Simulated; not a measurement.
How long does r²SCAN take for LiSm2Ge2?

The system is a crystal of composition LiSm2Ge2. A run at the r²SCAN level (10 atoms, 4×4×4 k mesh) needed 3.0 min, on 4 threads of an Intel Xeon at 2.5 GHz (Skylake/Cascade Lake).

Cell: 10 atoms, space group P4/mbm, edges of 7.404, 7.404 and 4.209 Å, angles of 90°, 23.08 Å³ per atom. Single points with forces and stress, run with an electronic-structure code. Settings: a 4×4×4 k mesh. Hardware for each run: 4 threads of an Intel Xeon at 2.5 GHz (Skylake/Cascade Lake).

Method    Basis        Gap (eV)  Pressure (GPa)  Largest force (eV/Å)  Net moment (μB)  Wall time  Notes
PBE+U     PAW, 420 eV  none      7.1             0.322                 –                86 s       U = 6 eV on Sm; no spin polarisation
PBEsol+U  PAW, 420 eV  none      5.8             –                     25.32            2.1 min    U = 6 eV on Sm; spin-polarised; also populations
r²SCAN    PAW, 500 eV  none      4.8             –                     23.83            3.0 min    spin-polarised; also populations

No ratio to PBE+U is drawn for r²SCAN, since the runs differ in settings.

The r²SCAN run was launched with:
    dft run input.yaml --threads 4 --pin off --max-ram 10240MiB --backend cpu --events-out ev --progress --plain --runs-dir out

Times are wall-clock times, each measured once on a shared host, where other jobs can slow it. The program was a development build of December 2026, and later builds may differ in speed. Some runs may not have reached the lowest state. The results hold for the settings shown, and need not be converged.
